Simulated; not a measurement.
# B4 at 6 levels of theory: results, times and hardware

B4 has 4 atoms, and is taken here with a charge of −1 and with spin multiplicity 2. A run at the CCSD(T)/def2-TZVPPD level (148 basis functions) took 26 s, on 4 threads of an Arm Neoverse V1, building on an earlier run. Every run below took under a minute.

Neighbour distances: B–B 1.53 to 1.59 Å. Single points, run with an electronic-structure code. Settings: unrestricted; no search from other starts; started from an earlier run. Hardware for each run: 4 threads of an Arm Neoverse V1.
- PBE-D4 (def2-TZVPD, 148 functions; also forces): 4.3 s; energy −98.99168 hartree
- r²SCAN-D4 (def2-TZVPD, 148 functions): 9.5 s; energy −99.08566 hartree
- HF (def2-TZVPD, 148 functions): 1.1 s; energy −98.50984 hartree
- PBE0-D4 (def2-TZVPD, 148 functions): 5.5 s; energy −98.99932 hartree
- r²SCAN0-D4 (def2-TZVPD, 148 functions): 11 s; energy −99.07336 hartree
- CCSD(T) (def2-TZVPPD, 148 functions; 4 frozen orbitals): 26 s; energy −98.85783 hartree, correlation energy −0.34799 hartree

No ratio to PBE-D4/def2-TZVPD is drawn for the higher levels, since the runs differ in settings. ⟨S²⟩ of the unrestricted determinant reaches 2.68, against 0.75 for a pure spin state. The T1 diagnostic reaches 0.087, so coupled cluster is less dependable here than usual.

The CCSD(T)/def2-TZVPPD run was launched with `dft run in.yaml --threads 4 --pin off --events-out ev --progress --plain --max-ram 3916MiB`.

Each time is the wall time of a single run on a host shared with other jobs, which makes it rough. The program was a development build of December 2026, and later builds may differ in speed. Results belong to these settings; their convergence is not shown here.
